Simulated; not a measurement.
# The cost of calculations on MoSi4H12O4

MoSi4H12O4 has 21 atoms, and is taken here as neutral and with spin multiplicity 3, which need not be its ground state. A run at the RPA@PBE/def2-SVP level (219 basis functions) finished in 19 s, on 4 threads of an Arm Neoverse V1, building on an earlier run. Every run below took under a minute.

Neighbour distances: Mo–Si 3.30 to 3.31 Å, Mo–O 1.88 to 1.95 Å, Si–O 1.68 to 1.71 Å, Si–H 1.50 to 1.51 Å. Single points, computed with an electronic-structure code. Settings: unrestricted; no search from other starts. Each run used 4 threads of an Arm Neoverse V1.

| Method | Basis | Energy (hartree) | Correlation energy (hartree) | Wall time | Notes |
| --- | --- | --- | --- | --- | --- |
| PBE-D4 | def2-SVP (219 functions) | −1533.02837 | – | 10 s | core potential; started from an earlier run |
| r²SCAN-D4 | def2-TZVP (384 functions) | −1534.52134 | – | 38 s | core potential; started from an earlier run |
| HF | STO-3G (95 functions) | −5380.97015 | – | 3.0 s |  |
| PBE0-D4 | def2-SVP (219 functions) | −1533.09862 | – | 14 s | core potential; started from an earlier run |
| PBE-QIDH | def2-TZVP (384 functions) | −1533.40022 | – | 58 s | 24 frozen orbitals; core potential; started from an earlier run |
| MP2 | def2-SVP (219 functions) | −1530.80904 | −1.45925 | 16 s | 24 frozen orbitals; core potential; started from an earlier run |
| RPA@PBE | def2-SVP (219 functions) | −1531.59309 | −2.40652 | 19 s | 24 frozen orbitals; core potential; started from an earlier run |

No ratio to PBE-D4/def2-SVP is drawn for the higher levels, because of different settings or a start from an earlier run.

The RPA@PBE/def2-SVP run was launched with `dft run in.yaml --threads 4 --pin off --events-out ev --progress --plain --max-ram 6963MiB`.

Times are wall-clock times, each measured once on a shared host, where other jobs can slow it. The program was a development build of December 2026, and later builds may differ in speed. Results belong to these settings; their convergence is not shown here.
